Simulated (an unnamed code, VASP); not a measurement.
# Timings for CrTeSe: PBE, HSE06 and more

The system is a slab of composition CrTeSe. A run at the HSE06 level (3 atoms, 6×6×1 k mesh) took 93 s in the unnamed code, on 4 threads of an Arm Neoverse V1.

Cell: 3 atoms, edges of 3.352, 3.352 and 30.753 Å, angles of 90°, 90° and 120°. Single points with forces and stress, computed with the unnamed code. Settings: no spin polarisation. Each run used 4 threads of an Arm Neoverse V1.

| Method | Basis | k mesh | Gap (eV) | Largest force (eV/Å) | Wall time | Notes |
| --- | --- | --- | --- | --- | --- | --- |
| PBE | PAW, 420 eV | 6×6×1 | 0.56 | 0.282 | 2.4 s | also fields on a grid |
| r²SCAN | PAW, 500 eV | 12×12×1 | 0.60 | 0.002 | 16 s | also bands on a path and fields on a grid |
| HSE06 | PAW, 420 eV | 6×6×1 | 1.01 | 0.405 | 93 s |  |
| LC-ωPBE | PAW, 420 eV | 6×6×1 | 4.70 | 1.269 | 2.1 min | also fields on a grid |
| PBE0 | PAW, 420 eV | 6×6×1 | 1.68 | 0.432 | 2.0 min | also bands on a path and fields on a grid |

No ratio to PBE is drawn for the higher levels, because of different settings or possibly different loads on the hosts. From PBE to HSE06 the gap goes from 0.56 to 1.01 eV.

The cell is the same as above. Single points with forces and stress, run with VASP 6.6.1. Settings: no spin polarisation.

| Method | Basis | k mesh | Gap (eV) | Largest force (eV/Å) | Notes |
| --- | --- | --- | --- | --- | --- |
| LDA | PAW (Cr_pv, Se, Te), 520 eV | 12×12×1 | 0.54 | 0.368 |  |
| r²SCAN | PAW (Cr_pv, Se, Te), 520 eV | 12×12×1 | 0.59 | 0.006 |  |
| r²SCAN0 | PAW (Cr_pv, Se, Te), 440 eV | 6×6×1 | 1.65 | 0.639 | also fields on a grid |

The starting cell is the same as above. Relaxation of the atoms and part of the cell, computed with the unnamed code. Settings: plane waves to 420 eV with PAW; a 6×6×1 k mesh; no spin polarisation. HSE06 took 7.3 min on 4 threads of an Arm Neoverse V1. Result: gap 1.12 eV.

Another structure of this composition, at the start: 3 atoms, edges of 3.347, 3.347 and 30.271 Å, angles of 90°, 90° and 120°. Relaxations of the atoms and part of the cell, computed with the unnamed code. Settings: a 12×12×1 k mesh; no spin polarisation. Hardware for each run: 4 threads of an Intel Xeon at 2.5 GHz (Skylake/Cascade Lake).

| Method | Basis | Gap (eV) | Wall time |
| --- | --- | --- | --- |
| PBEsol | PAW, 420 eV | 0.10 | 48 s |
| r²SCAN | PAW, 500 eV | 0.07 | 98 s |

No cost ratio is given, since the runs differ in settings.

The HSE06 (single point) run was launched with `dft run input.yaml --threads 4 --pin off --max-ram 4608MiB --backend cpu --events-out ev --progress --plain --runs-dir out`.

Times are wall-clock times, each measured once on a host shared with other jobs, which makes it rough. The unnamed code was a development build of December 2026, and later builds may differ in speed. Gaps lie between the cell's highest filled and lowest empty level on the k mesh. Results belong to these settings; their convergence is not shown here.
